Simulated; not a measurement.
What PBE and CCSD(T) cost for C2H9NSn

C2H9NSn has 13 atoms, and is taken here as neutral and with spin multiplicity 1. A run at the CCSD(T)/def2-TZVP level (197 basis functions) finished in 2.8 min, on 2 threads of an Arm Neoverse V2, building on an earlier run. Every run below took under five minutes.

Neighbour distances include: Sn–N 2.07 Å, Sn–C 2.16 Å, C–N 1.46 Å, Sn–H 1.73 to 1.75 Å. Single points, run with an electronic-structure code. Each run used 2 threads of an Arm Neoverse V2.

Method      Basis                      Energy (hartree)  Correlation energy (hartree)  HOMO–LUMO gap (eV)  Wall time  Notes
BLYP-D4     def2-TZVP (197 functions)  −350.59476        –                             4.28                2.9 s      no search from other starts; core potential; started from an earlier run
PBE-D4      def2-TZVP (197 functions)  −350.52120        –                             4.35                2.9 s      no search from other starts; core potential; started from an earlier run
B97M-V      def2-TZVP (197 functions)  −350.69944        –                             4.89                14 s       no search from other starts; core potential; started from an earlier run
r²SCAN-D4   def2-TZVP (197 functions)  −350.70249        –                             4.98                6.0 s      no search from other starts; core potential; started from an earlier run
HF          STO-3G (51 functions)      −6097.10368       –                             17.69               0.40 s     no search from other starts
PBE0-D4     def2-TZVP (197 functions)  −350.55033        –                             6.50                4.2 s      no search from other starts; core potential; started from an earlier run
r²SCAN0-D4  def2-TZVP (197 functions)  −350.66018        –                             6.93                7.0 s      no search from other starts; core potential; started from an earlier run
ωB97M-V     def2-TZVP (197 functions)  −350.57154        –                             10.20               14 s       no search from other starts; core potential; started from an earlier run
PBE0-DH     STO-3G (51 functions)      −6099.56801       –                             –                   1.6 s      21 frozen orbitals
RPA@PBE     def2-TZVP (197 functions)  −350.15625        −1.41282                      –                   8.0 s      7 frozen orbitals; no search from other starts; core potential; started from an earlier run
CCSD(T)     def2-TZVP (197 functions)  −349.75526        −0.95913                      –                   2.8 min    7 frozen orbitals; no search from other starts; core potential; started from an earlier run

No ratio to PBE-D4/def2-TZVP is drawn for the higher levels, because of different settings or a start from an earlier run.

The CCSD(T)/def2-TZVP run was launched with:
    dft run in.yaml --threads 2 --pin off --events-out ev --progress --plain --max-ram 4352MiB

Each time is the wall time of a single run on a shared host, where other jobs can slow it. The times of the program are those of a development build of December 2026. Unless noted, its times include a search for a lower state from other starts. Results belong to these settings; their convergence is not shown here.
